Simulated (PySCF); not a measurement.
# Timings for C5H8O: LDA and PBE0

C5H8O (SMILES COC1(C)C=C1) has 14 atoms, and is taken here as neutral and with spin multiplicity 1. An NMR calculation at the PBE0/pcSseg-1 level (142 basis functions) finished in 24 s in PySCF, on 1 thread of an Arm Neoverse N1. Every run below took under a minute.

Neighbour distances: C–O 1.40 to 1.42 Å, C–C 1.31 to 1.51 Å, C–H 1.06 to 1.10 Å. NMR calculations, computed with PySCF 2.14.0 (with in-house routines). Settings: pcSseg-1 (142 functions); density fitting. Each run used 1 thread of an Arm Neoverse N1.

| Method | Mean C shielding (ppm) | Mean H shielding (ppm) | HOMO–LUMO gap (eV) | Wall time | Notes |
| --- | --- | --- | --- | --- | --- |
| LDA | 89.9 | 27.29 | 3.93 | 23 s |  |
| PBE0 | 99.4 | 27.90 | 6.63 | 24 s | also field gradients |

No cost ratio is given, since the runs differ in settings.

Times are wall-clock times, each measured once on a host shared with other jobs, which makes it rough. Results belong to these settings; their convergence is not shown here.
